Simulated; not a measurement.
# How long does r²SCAN take for CH5AlOSi?

CH5AlOSi (SMILES [AlH2][O]C=[SiH2]) has 9 atoms, and is taken here as neutral and with spin multiplicity 1. A geometry optimisation at the r²SCAN-D4/def2-SVP level (89 basis functions) took 2.5 min, on 1 thread of an AMD EPYC 7R43 (Zen 3). Every run below took under five minutes.

Neighbour distances at the start include: Al–O 1.71 Å, Si–C 1.76 Å, C–O 1.34 Å, Si–H 1.49 Å. Geometry optimisations, computed with an electronic-structure code. Settings: def2-SVP (89 functions). Each one ran with 1 thread of an AMD EPYC 7R43 (Zen 3).

| Method | Energy (hartree) | Dipole (D) | Wall time |
| --- | --- | --- | --- |
| PBE-D4 | −647.53903 | 0.10 | 13 s |
| r²SCAN-D4 | −647.84449 | 0.60 | 2.5 min |

No cost ratio is given, because of possibly different numbers of steps.

The r²SCAN-D4 run was launched with `dft run input.yaml --threads 1 --pin off --max-ram 2560MiB --backend cpu --events-out ev --progress --plain --runs-dir out`.

Times are wall-clock times, each measured once on a shared host, where other jobs can slow it. The times of the program are those of a development build of December 2026. Unless noted, its times include a search for a lower state from other starts. Results belong to these settings; their convergence is not shown here.
